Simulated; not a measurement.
# The cost of calculations on GeSiHClF

GeSiHClF (SMILES F[SiH][Ge][Cl]) has 5 atoms, and is taken here as neutral and with spin multiplicity 2. A run at the CCSD(T)/def2-SVP level (87 basis functions) finished in 29 s, on 1 thread of an Intel Xeon Platinum 8259CL (Cascade Lake). Every run below took under a minute.

Neighbour distances: Ge–Cl 2.27 Å, Ge–Si 2.40 Å, Si–F 1.63 Å, Si–H 1.50 Å. Single points, computed with an electronic-structure code. Settings: unrestricted. Each one ran with 1 thread of an Intel Xeon Platinum 8259CL (Cascade Lake).
- PBE0 (def2-TZVPD, 192 functions; also forces): 21 s; energy −2926.63762 hartree, dipole 1.10 D
- MP2 (def2-TZVPP, 177 functions; 20 frozen orbitals): 17 s; energy −2924.71118 hartree, correlation energy −0.76463 hartree
- CCSD(T) (def2-SVP, 87 functions; 20 frozen orbitals): 29 s; energy −2923.93031 hartree, correlation energy −0.64712 hartree

No ratio to PBE0/def2-TZVPD is drawn for MP2/def2-TZVPP or CCSD(T)/def2-SVP, since the runs differ in settings.

Another geometry was used too. Neighbour distances: Ge–Cl 2.18 Å, Ge–Si 2.34 Å, Si–F 1.64 Å, Si–H 1.47 Å. Single point, run with an electronic-structure code. Settings: def2-SVP (87 functions); unrestricted; no search from other starts. r²SCAN-D4 took 5.1 s on 1 thread of an Intel Xeon Platinum 8259CL (Cascade Lake). Result: energy −2926.50382 hartree.

The CCSD(T)/def2-SVP run was launched with `dft run input.yaml --threads 1 --pin off --max-ram 2610MiB --events-out events.jsonl --progress --plain --runs-dir runs`.

Each time is the wall time of a single run on a host shared with other jobs, which makes it rough. The program was a development build of December 2026, and later builds may differ in speed. Unless noted, its times include a search for a lower state from other starts. Results belong to these settings; their convergence is not shown here.
